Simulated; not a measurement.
# How long does CCSD(T) take for CH3NSi?

CH3NSi has 6 atoms, and is taken here as neutral and with spin multiplicity 1. A run at the CCSD(T)/def2-TZVPP level (146 basis functions) needed 4.7 s, on 2 threads of an Intel Xeon 6975P-C (Granite Rapids). Every run below took under ten seconds.

Neighbour distances include: Si–C 1.67 Å, C–N 1.35 Å, Si–H 1.69 Å, N–H 1.01 Å. Single points, run with an electronic-structure code. Settings: def2-TZVPP (146 functions). Hardware for each run: 2 threads of an Intel Xeon 6975P-C (Granite Rapids).

| Method | Energy (hartree) | Correlation energy (hartree) | HOMO–LUMO gap (eV) | Wall time | Notes |
| --- | --- | --- | --- | --- | --- |
| PBE-D4 | −383.84559 | – | – | 0.65 s |  |
| r²SCAN-D4 | −384.01992 | – | – | 1.1 s |  |
| B3LYP-D4 | −384.13062 | – | – | 0.80 s |  |
| PBE0-D4 | −383.87063 | – | 5.77 | 0.80 s |  |
| ωB97M-V | −384.04514 | – | – | 2.1 s |  |
| CCSD(T) | −383.45898 | −0.52978 | – | 4.7 s | 7 frozen orbitals |

With matching settings and hardware, ωB97M-V took about 1.9 times as long as r²SCAN-D4, and CCSD(T) about 4.2 times. No ratio to r²SCAN-D4 is drawn for B3LYP-D4 or PBE0-D4, because of a very short run.

The CCSD(T) run was launched with `dft run in.yaml --threads 2 --pin off --events-out ev --progress --plain --max-ram 4352MiB`.

Each time is the wall time of a single run on a host shared with other jobs, which makes it rough. The program was a development build of December 2026, and later builds may differ in speed. Unless noted, its times include a search for a lower state from other starts. The results hold for the settings shown, and need not be converged.
